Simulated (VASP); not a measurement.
# WO: results and run times by method

The system is a crystal of composition WO. A run at the r²SCAN level (2 atoms, 13×13×13 k mesh) finished in 52 s in VASP, with 1 MPI rank on an Intel Xeon Platinum 8488C (Sapphire Rapids). Every run below took under ten minutes.

Cell: 2 atoms, space group Fm-3m, edges of 3.156 Å, angles of 60°, 11.12 Å³ per atom. Single point, computed with VASP 6.6.1. Settings: plane waves to 600 eV with PAW (O, W_sv); a 42×42×42 k mesh; no spin polarisation. PBE took 7.7 min with 1 MPI rank on an Intel Xeon. Result: no gap, pressure 1.0 GPa.

Another cell: 2 atoms, space group Fm-3m, edges of 3.111 Å, angles of 60°, 10.64 Å³ per atom. Single point, run with VASP 6.6.1. Settings: plane waves to 520 eV with PAW (O, W_sv); a 13×13×13 k mesh; no spin polarisation. r²SCAN took 52 s with 1 MPI rank on an Intel Xeon Platinum 8488C (Sapphire Rapids). Result: no gap, pressure 8.8 GPa.

The time of r²SCAN includes a first step with PBE, which took 12 s. A busy host probably lengthened the run of r²SCAN.

Each step of the r²SCAN run was launched with `mpirun -np 1 vasp_std > vasp.out`.

Each time is the wall time of a single run on a shared host, where other jobs can slow it. The results hold for the settings shown, and need not be converged.
